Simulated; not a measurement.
# Timings for C2H7FSi3: r²SCAN, CCSD(T) and more

C2H7FSi3 (SMILES C#C[SiH2][SiH](F)[SiH3]) has 13 atoms, and is taken here as neutral and with spin multiplicity 1. A run at the CCSD(T)/def2-SVP level (131 basis functions) took 19 s, on 2 threads of an Intel Xeon Platinum 8259CL (Cascade Lake). Every run below took under a minute.

Neighbour distances include: Si–Si 2.36 Å, Si–F 1.64 Å, Si–C 1.84 Å, C–C 1.22 Å. Single points, run with an electronic-structure code. Hardware for each run: 2 threads of an Intel Xeon Platinum 8259CL (Cascade Lake).
- MP2 (def2-TZVPP, 317 functions; 18 frozen orbitals): 14 s; energy −1047.07171 hartree, correlation energy −0.91521 hartree
- CCSD(T) (def2-SVP, 131 functions; 18 frozen orbitals): 19 s; energy −1046.44424 hartree, correlation energy −0.81852 hartree

No ratio is drawn from the two times, since the runs differ in settings.

Another geometry was used too. Neighbour distances include: Si–Si 2.31 to 2.32 Å, Si–F 1.63 Å, Si–C 1.85 Å, C–C 1.20 Å. Single point, run with an electronic-structure code. Settings: def2-SVP (131 functions); no search from other starts. r²SCAN-D4 took 2.7 s on 2 threads of an Intel Xeon Platinum 8259CL (Cascade Lake). Result: energy −1048.13375 hartree, HOMO–LUMO gap 5.21 eV.

The CCSD(T)/def2-SVP run was launched with `dft run input.yaml --threads 2 --pin off --max-ram 5220MiB --events-out events.jsonl --progress --plain --runs-dir runs`.

Times are wall-clock times, each measured once on a shared host, where other jobs can slow it. The program was a development build of December 2026, and later builds may differ in speed. Unless noted, its times include a search for a lower state from other starts. The results hold for the settings shown, and need not be converged.
